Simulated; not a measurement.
# C2HBF3: results and run times by method

C2HBF3 (SMILES C#CB(F)F.[F-]) has 7 atoms, and is taken here with a charge of −1 and with spin multiplicity 1. A run at the r²SCAN-D4/def2-SVPD level (137 basis functions) took 2.5 s, on 2 threads of an Arm Neoverse V1. Every run below took under ten seconds.

Neighbour distances: B–F 1.33 to 1.36 Å, C–C 1.26 Å, B–C 1.50 Å, C–H 1.07 Å. No bond of normal length joins C2HBF2 and F, which come within 1.86 Å. Single points, run with an electronic-structure code. Hardware for each run: 2 threads of an Arm Neoverse V1.

| Method | Basis | Energy (hartree) | Wall time | Notes |
| --- | --- | --- | --- | --- |
| r²SCAN-D4 | def2-SVPD (137 functions) | −400.79780 | 2.5 s | no search from other starts |
| HF | STO-3G (31 functions) | −393.63961 | 0.12 s |  |

No cost ratio is given, since the runs differ in settings.

The r²SCAN-D4/def2-SVPD run was launched with `dft run input.yaml --threads 2 --pin off --max-ram 4350MiB --events-out events.jsonl --progress --plain --runs-dir runs`.

Each time is the wall time of a single run on a shared host, where other jobs can slow it. The times of the program are those of a development build of December 2026. Unless noted, its times include a search for a lower state from other starts. Results belong to these settings; their convergence is not shown here.
